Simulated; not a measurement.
The cost of calculations on AlNH4Cl3F

AlNH4Cl3F has 10 atoms, and is taken here as neutral and with spin multiplicity 1. A geometry optimisation at the B3LYP/6-31G* level (114 basis functions) finished in 92 s, on 4 threads of an Arm Neoverse N1.

Neighbour distances at the start: Al–Cl 2.08 to 2.19 Å, F–H 0.92 Å, N–H 1.02 Å. No bond of normal length joins AlCl3, HF and NH3, which come within 2.30 Å. Geometry optimisation, computed with an electronic-structure code. Settings: 6-31G* (114 functions); unrestricted. B3LYP took 92 s on 4 threads of an Arm Neoverse N1. Result: energy −1780.31810 hartree, dipole 11.89 D.

Another geometry was used too. Neighbour distances: Al–Cl 2.08 to 2.60 Å, Al–F 2.11 Å, N–H 1.02 Å. No bond of normal length joins AlCl3F, H, H and NH2, which come within 1.21 Å. The geometry need not be a minimum. Single point with forces, computed with an electronic-structure code. Settings: def2-SVP; no search from other starts. PBE0-D4 took 52 s on 8 threads of an Arm Neoverse N1. Result: energy −1778.98646 hartree.

The B3LYP/6-31G* run was launched with:
    dft run input.yaml --threads 4 --pin off --max-ram 5120MiB --backend cpu --events-out ev --progress --plain --runs-dir out

Times are wall-clock times, each measured once on a host shared with other jobs, which makes it rough. The times of the program are those of a development build of December 2026. Unless noted, its times include a search for a lower state from other starts. The results hold for the settings shown, and need not be converged.
